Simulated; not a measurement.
# CH6B2Zn at 2 levels of theory: results, times and hardware

CH6B2Zn has 10 atoms, and is taken here as neutral and with spin multiplicity 1. A run at the r²SCAN-D4/def2-SVP level (103 basis functions) finished in 2.2 s, on 2 threads of an Arm Neoverse V1.

Neighbour distances include: Zn–B 2.18 Å, B–C 1.62 Å, B–B 1.65 Å, C–H 1.09 Å. Single points, computed with an electronic-structure code. Each run used 2 threads of an Arm Neoverse V1.

| Method | Basis | Energy (hartree) | Wall time | Notes |
| --- | --- | --- | --- | --- |
| r²SCAN-D4 | def2-SVP (103 functions) | −1870.33740 | 2.2 s | no search from other starts |
| HF | STO-3G (39 functions) | −1846.84179 | 0.89 s |  |

No cost ratio is given, since the runs differ in settings.

The r²SCAN-D4/def2-SVP run was launched with `dft run input.yaml --threads 2 --pin off --max-ram 4350MiB --events-out events.jsonl --progress --plain --runs-dir runs`.

Times are wall-clock times, each measured once on a host shared with other jobs, which makes it rough. The times of the program are those of a development build of December 2026. Unless noted, its times include a search for a lower state from other starts. The results hold for the settings shown, and need not be converged.
